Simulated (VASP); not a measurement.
What PBEsol and r²SCAN cost for KCl

The system is a periodic cell of composition KCl. A run at the r²SCAN level (64 atoms, 1×1×1 shifted k mesh) needed 12 min in VASP, on one NVIDIA H100 GPU and 1 MPI rank on an AMD EPYC 7R13 (Zen 3).

Cell: 64 atoms, space group Fm-3m, edges of 12.487 Å, angles of 90°, 30.42 Å³ per atom. Single points, computed with VASP 6.6.1. Settings: plane waves to 520 eV with PAW (Cl, K_sv); a 1×1×1 shifted k mesh; no spin polarisation; symmetry off. Each one ran with one NVIDIA H100 GPU and 1 MPI rank on an AMD EPYC 7R13 (Zen 3).

Method  Gap (eV)  Pressure (GPa)  Wall time  Notes
PBEsol  5.54      0.1             5.1 min
r²SCAN  6.35      0.5             12 min     also fields on a grid

No ratio is drawn from the two times, since the runs differ in settings. From PBEsol to r²SCAN the gap goes from 5.54 to 6.35 eV. The time of r²SCAN includes a first step with PBE, which took 4.3 min.

Each step of the r²SCAN run was launched with:
    mpirun -np 1 vasp_std > vasp.out

Times are wall-clock times, each measured once on a shared host, where other jobs can slow it. Other jobs may have used the GPU too. Gaps are read on the k mesh, which can miss the band edges. Results belong to these settings; their convergence is not shown here.
